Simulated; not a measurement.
# C2H8N2O2W at 2 levels of theory: results, times and hardware

C2H8N2O2W has 15 atoms, and is taken here with a charge of −1 and with spin multiplicity 2. A run at the RPA@HF/def2-mTZVPP level (210 basis functions) needed 49 s, on 4 threads of an Arm Neoverse V2. Every run below took under a minute.

Neighbour distances include: W–O 1.93 Å, W–N 1.77 Å, C–N 1.42 Å, O–H 0.97 Å. Single point, run with an electronic-structure code. Settings: def2-mTZVPP (210 functions); unrestricted; core potential. RPA@HF (10 frozen orbitals) took 49 s on 4 threads of an Arm Neoverse V2. Result: energy −406.93982 hartree, correlation energy −1.41245 hartree.

Another geometry was used too. Neighbour distances: W–O 2.42 Å, W–N 2.21 Å, C–N 1.78 Å. No bond of normal length joins its 9 pieces, which come within 1.22 Å. The geometry need not be a minimum. Single point, run with an electronic-structure code. Settings: def2-mTZVP (184 functions); unrestricted; no search from other starts; core potential. revPBE0-D4 took 11 s on 4 threads of an Arm Neoverse V2. Result: energy −407.55565 hartree.

⟨S²⟩ of the unrestricted determinant reaches 2.04, against 0.75 for a pure spin state.

The RPA@HF/def2-mTZVPP run was launched with `dft run in.yaml --threads 4 --pin off --events-out ev --progress --plain --max-ram 4787MiB`.

Each time is the wall time of a single run on a shared host, where other jobs can slow it. The program was a development build of December 2026, and later builds may differ in speed. Unless noted, its times include a search for a lower state from other starts. The results hold for the settings shown, and need not be converged.
